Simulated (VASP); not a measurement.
# The cost of calculations on Ac2Se3

The system is a crystal of composition Ac2Se3. A run at the HSE06 level (5 atoms, 4×4×2 k mesh) needed 26 min in VASP, with 1 MPI rank on an Intel Xeon Platinum 8488C (Sapphire Rapids).

Cell: 5 atoms, space group P-3m1, edges of 5.020, 5.020 and 7.654 Å, angles of 90°, 90° and 120°, 33.40 Å³ per atom. Single point with forces and stress, computed with VASP 6.6.1. Settings: plane waves to 400 eV with PAW (Ac, Se); a 4×4×2 k mesh; no spin polarisation. HSE06 took 26 min with 1 MPI rank on an Intel Xeon Platinum 8488C (Sapphire Rapids). Result: gap 2.73 eV, pressure −0.7 GPa, largest force 0.085 eV/Å.

The time of HSE06 includes a first step with PBE, which took 25 s.

Starting cell: 5 atoms, space group P-3m1, edges of 5.037, 5.037 and 7.135 Å, angles of 90°, 90° and 120°, 31.35 Å³ per atom. Relaxation of the atoms, run with VASP 6.6.1. Settings: plane waves to 450 eV with PAW (Ac, Se); a 6×6×4 k mesh; no spin polarisation. PBEsol took 1.7 min with 1 MPI rank on an Intel Xeon Platinum 8488C (Sapphire Rapids). Result: gap 1.95 eV.

Each step of the HSE06 run was launched with `mpirun -np 1 vasp_std > vasp.out`.

Each time is the wall time of a single run on a host shared with other jobs, which makes it rough. Gaps are read on the k mesh, which can miss the band edges. Results belong to these settings; their convergence is not shown here.
